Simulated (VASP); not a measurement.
# How long does PBE0 take for SiN?

The system is a crystal of composition SiN. A run at the PBE0 level (4 atoms, 4×4×2 k mesh) needed 15 min in VASP, with 1 MPI rank on an AMD EPYC (Zen 3).

Cell: 4 atoms, space group P-3m1, edges of 3.930, 3.930 and 5.540 Å, angles of 90°, 90° and 120°, 18.52 Å³ per atom. Single points with forces, stress and fields on a grid, run with VASP 6.6.1. Settings: no spin polarisation.
- PBE (plane waves to 600 eV with PAW (N, Si); 5×5×3 mesh): 44 s with 1 MPI rank on an Intel Xeon Platinum 8481C (Sapphire Rapids); no gap, pressure 24.0 GPa, largest force 10.800 eV/Å
- PBE0 (plane waves to 520 eV with PAW (N, Si); 4×4×2 mesh): 15 min with 1 MPI rank on an AMD EPYC (Zen 3); no gap, pressure 22.2 GPa, largest force 9.995 eV/Å

No ratio is drawn from the two times, since the runs differ in hardware and settings. The forces show that the atoms are well away from equilibrium. The time of PBE0 includes a first step with PBE, which took 18 s.

Each step of the PBE0 run was launched with `mpirun -np 1 vasp_std > vasp.out`.

Each time is the wall time of a single run on a host shared with other jobs, which makes it rough. The 4×4×2 mesh is coarse, and a denser one would cost more. The results hold for the settings shown, and need not be converged.
